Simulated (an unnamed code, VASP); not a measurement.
# What PBE cost for GaSi15C15

The system is a supercell of composition GaSi15C15 with a charge of +2 per cell.

Cell: 31 atoms, edges of 6.188, 6.188 and 10.129 Å, angles of 90°, 90° and 120°, 10.83 Å³ per atom. Single points with forces, computed with the unnamed code. Settings: spin-polarised; total moment held. Hardware for each run: 8 threads of an Arm Neoverse V1.

| Method | Basis | k mesh | Gap (eV) | Largest force (eV/Å) | Net moment (μB) | Wall time |
| --- | --- | --- | --- | --- | --- | --- |
| LDA | PAW (an earlier set), 420 eV | 1×1×1 shifted | 0.32 | 0.295 | 1.00 | 3.1 s |
| PBE | PAW (an earlier set), 420 eV | 2×2×2 shifted | none | 0.827 | 1.00 | 10 s |
| r²SCAN | PAW (an earlier set), 500 eV | 1×1×1 shifted | 0.85 | 0.215 | 1.00 | 7.2 s |

No ratio to PBE is drawn for r²SCAN, since the runs differ in settings.

Cell: 31 atoms, edges of 6.188, 6.188 and 10.129 Å, angles of 90°, 90° and 120°, 10.83 Å³ per atom. Its atoms' positions may differ from those above. Single point with forces, stress, populations and fields on a grid, computed with VASP 6.6.1. Settings: plane waves to 580 eV with PAW (C, Ga_d, Si); a 1×1×1 k mesh; spin-polarised; total moment held; r²SCANh (PRECFOCK = Fast) on one NVIDIA H100 GPU and 1 MPI rank on an AMD EPYC 7R13 (Zen 3). Result: largest force 0.251 eV/Å, net moment 1.00 μB.

r²SCANh includes a first step with PBE.

Each step of the r²SCANh run was launched with `mpirun -np 1 vasp_gam > vasp.out`.

Each time is the wall time of a single run on a host shared with other jobs, which makes it rough. Other jobs may have used the GPU too. The unnamed code was a development build of December 2026, and later builds may differ in speed. With spin, its times can include a search for a lower state. Gaps lie between the cell's highest filled and lowest empty level on the k mesh. The 1×1×1 and 2×2×2 meshes are coarse, and a denser one would cost more. Results belong to these settings; their convergence is not shown here.
